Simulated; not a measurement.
# How long does r²SCAN take for CH4BClSi?

CH4BClSi (SMILES [SiH]CBCl) has 8 atoms, and is taken here as neutral and with spin multiplicity 1. A run at the r²SCAN-D4/def2-SVP level (84 basis functions) needed 2.6 s, on 2 threads of an Intel Xeon at 2.5 GHz (Skylake/Cascade Lake). Every run below took under ten seconds.

Neighbour distances include: B–Cl 1.72 Å, Si–C 1.96 Å, B–C 1.54 Å, Si–H 1.49 Å. Single points, computed with an electronic-structure code. Hardware for each run: 2 threads of an Intel Xeon at 2.5 GHz (Skylake/Cascade Lake).
- r²SCAN-D4 (def2-SVP, 84 functions; no search from other starts): 2.6 s; energy −814.64241 hartree
- HF (STO-3G, 32 functions): 0.37 s; energy −804.27242 hartree

No ratio is drawn from the two times, since the runs differ in settings.

The r²SCAN-D4/def2-SVP run was launched with `dft run input.yaml --threads 2 --pin off --max-ram 4350MiB --events-out events.jsonl --progress --plain --runs-dir runs`.

Times are wall-clock times, each measured once on a host shared with other jobs, which makes it rough. The times of the program are those of a development build of December 2026. Unless noted, its times include a search for a lower state from other starts. Results belong to these settings; their convergence is not shown here.
